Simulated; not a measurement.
C10H12RuSi: results and run times by method

C10H12RuSi has 24 atoms, and is taken here as neutral and with spin multiplicity 3, which need not be its ground state. A run at the CCSD(T)/def2-SVP level (249 basis functions) took 82 s, on one NVIDIA H100 GPU and 2 threads of an AMD EPYC 7R13 (Zen 3), building on an earlier run. Every run below took under five minutes.

Neighbour distances include: Ru–C 2.22 to 2.45 Å, Si–C 1.86 Å, C–C 1.43 to 1.44 Å, Si–H 1.50 Å. Single points, computed with an electronic-structure code. Settings: unrestricted; no search from other starts; core potential; started from an earlier run. Each run used one NVIDIA H100 GPU and 2 threads of an AMD EPYC 7R13 (Zen 3).

Method     Basis                      Energy (hartree)  Correlation energy (hartree)  Wall time  Notes
PBE-D4     def2-TZVP (459 functions)  −772.20720        –                             13 s       density fitting
B97M-V     def2-TZVP (459 functions)  −772.75587        –                             21 s       density fitting
r²SCAN-D4  def2-TZVP (459 functions)  −772.60956        –                             11 s       density fitting
PBE0-D4    def2-TZVP (459 functions)  −772.23266        –                             14 s       density fitting
ωB97M-V    def2-TZVP (459 functions)  −772.53382        –                             14 s       density fitting
ωB97X-V    def2-TZVP (459 functions)  −772.61479        –                             14 s       density fitting
MP2        def2-TZVP (459 functions)  −771.03251        −2.22696                      13 s       15 frozen orbitals
RPA@PBE    def2-TZVP (459 functions)  −772.08479        −3.44008                      20 s       15 frozen orbitals
CCSD(T)    def2-SVP (249 functions)   −770.24760        −1.98449                      82 s       15 frozen orbitals

No ratio to PBE-D4/def2-TZVP is drawn for the higher levels, because of different settings or a start from an earlier run.

The CCSD(T)/def2-SVP run was launched with:
    dft run in.yaml --threads 2 --pin off --events-out ev --progress --plain --max-ram 32768MiB --backend cuda --devices 0, --max-vram 18GiB

Times are wall-clock times, each measured once on a shared host, where other jobs can slow it. Other jobs may have used the GPU too. The times of the program are those of a development build of December 2026. The results hold for the settings shown, and need not be converged.
